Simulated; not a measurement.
The cost of calculations on C2H3BClNO2

C2H3BClNO2 (SMILES BOC(Cl)OC#N) has 10 atoms, and is taken here as neutral and with spin multiplicity 1. A run at the CCSD(T)/def2-TZVPP level (270 basis functions) finished in 5.7 min, on 4 threads of an Arm Neoverse V2. Every run below took under ten minutes.

Neighbour distances include: C–Cl 1.77 Å, C–O 1.29 to 1.43 Å, B–O 1.36 Å, C–N 1.15 Å. Single points, computed with an electronic-structure code. Each run used 4 threads of an Arm Neoverse V2.

Method      Basis                       Energy (hartree)  Correlation energy (hartree)  HOMO–LUMO gap (eV)  Dipole (D)  Wall time  Notes
BLYP-D4     def2-TZVPP (270 functions)  −768.32751        –                             5.07                –           2.7 s
revPBE-D4   def2-TZVPP (270 functions)  −768.22930        –                             5.10                –           2.5 s
B97M-V      def2-TZVPP (270 functions)  −768.21584        –                             5.66                –           12 s
r²SCAN-D4   def2-TZVPP (270 functions)  −768.18522        –                             5.75                3.78        6.0 s      also forces
HSE06-D4    def2-TZVPP (270 functions)  −767.85891        –                             6.74                –           4.2 s
PBE0-D4     def2-TZVPP (270 functions)  −767.88206        –                             7.53                –           3.9 s
r²SCANh-D4  def2-TZVPP (270 functions)  −768.16469        –                             6.65                –           7.0 s
PBE-QIDH    def2-TZVPP (270 functions)  −767.74466        –                             –                   –           7.5 s      11 frozen orbitals
MP2         def2-QZVPP (502 functions)  −767.33329        −1.34380                      –                   –           30 s       11 frozen orbitals
RPA@PBE     def2-TZVPP (270 functions)  −767.83871        −1.95762                      –                   –           7.5 s      11 frozen orbitals
CCSD(T)     def2-TZVPP (270 functions)  −767.29819        −1.33488                      –                   –           5.7 min    11 frozen orbitals

With matching settings and hardware, PBE-QIDH/def2-TZVPP took about 2.8 times as long as BLYP-D4/def2-TZVPP, RPA@PBE/def2-TZVPP about 2.8 times and CCSD(T)/def2-TZVPP about 130 times. No ratio to BLYP-D4/def2-TZVPP is drawn for r²SCAN-D4/def2-TZVPP or MP2/def2-QZVPP, since the runs differ in settings.

The CCSD(T)/def2-TZVPP run was launched with:
    dft run in.yaml --threads 4 --pin off --events-out ev --progress --plain --max-ram 10444MiB

Times are wall-clock times, each measured once on a host shared with other jobs, which makes it rough. The times of the program are those of a development build of December 2026. Unless noted, its times include a search for a lower state from other starts. The results hold for the settings shown, and need not be converged.
